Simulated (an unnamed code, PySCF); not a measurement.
# What r²SCAN cost for C3H3ClF2

C3H3ClF2 (SMILES FCC(F)=CCl) has 9 atoms, and is taken here as neutral and with spin multiplicity 1. An NMR calculation at the PBE0/pcSseg-1 level (124 basis functions) finished in PySCF.

Neighbour distances: C–Cl 1.71 Å, C–F 1.35 to 1.36 Å, C–C 1.33 to 1.50 Å, C–H 1.08 to 1.10 Å. Single points, run with the unnamed code. Each run used 2 threads of an Arm Neoverse V2.
- r²SCAN-D4 (def2-SVP, 103 functions; no search from other starts): 1.7 s; energy −775.39970 hartree
- HF (STO-3G, 37 functions): 0.14 s; energy −764.56054 hartree

No ratio is drawn from the two times, since the runs differ in settings.

Neighbour distances: C–Cl 1.71 Å, C–F 1.35 to 1.36 Å, C–C 1.33 to 1.50 Å, C–H 1.08 to 1.10 Å. NMR calculation with field gradients and fields on a grid, run with PySCF 2.14.0 (with in-house routines). Settings: pcSseg-1 (124 functions); density fitting. Result: mean C shielding 67.4 ppm, mean H shielding 26.22 ppm, HOMO–LUMO gap 7.35 eV.

The r²SCAN-D4/def2-SVP run was launched with `dft run input.yaml --threads 2 --pin off --max-ram 4350MiB --events-out events.jsonl --progress --plain --runs-dir runs`.

Times are wall-clock times, each measured once on a host shared with other jobs, which makes it rough. The unnamed code was a development build of December 2026, and later builds may differ in speed. Unless noted, its times include a search for a lower state from other starts. Results belong to these settings; their convergence is not shown here.
